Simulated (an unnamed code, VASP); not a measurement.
# MgEu2Tl at 2 levels of theory: results, times and hardware

The system is a crystal of composition MgEu2Tl. A relaxation of cell and atoms at the r²SCAN level (4 atoms, 10×10×10 k mesh) needed 9.1 min in the unnamed code, on 1 thread of an Arm Neoverse V1.

Starting cell: 4 atoms, space group Fm-3m, edges of 5.630 Å, angles of 60°, 31.55 Å³ per atom. Relaxation of cell and atoms, computed with the unnamed code. Further output: populations. Settings: plane waves to 500 eV with PAW; a 10×10×10 k mesh; spin-polarised. r²SCAN took 9.1 min on 1 thread of an Arm Neoverse V1. Result: relaxed volume 31.43 Å³/atom, no gap.

The cell is the same as at the start above. Single point with populations and fields on a grid, computed with VASP 6.6.1. Settings: plane waves to 600 eV with PAW (Eu, Mg, Tl_d); a 4×4×4 k mesh; spin-polarised; PBE. Result: no gap, pressure −0.3 GPa, net moment 13.64 μB.

The r²SCAN run was launched with `dft run input.yaml --threads 1 --pin off --max-ram 2560MiB --backend cpu --events-out ev --progress --plain --runs-dir out`.

Times are wall-clock times, each measured once on a shared host, where other jobs can slow it. The times of the unnamed code are those of a development build of December 2026. With spin, its times can include a search for a lower state. Some runs may not have reached the lowest state. Results belong to these settings; their convergence is not shown here.
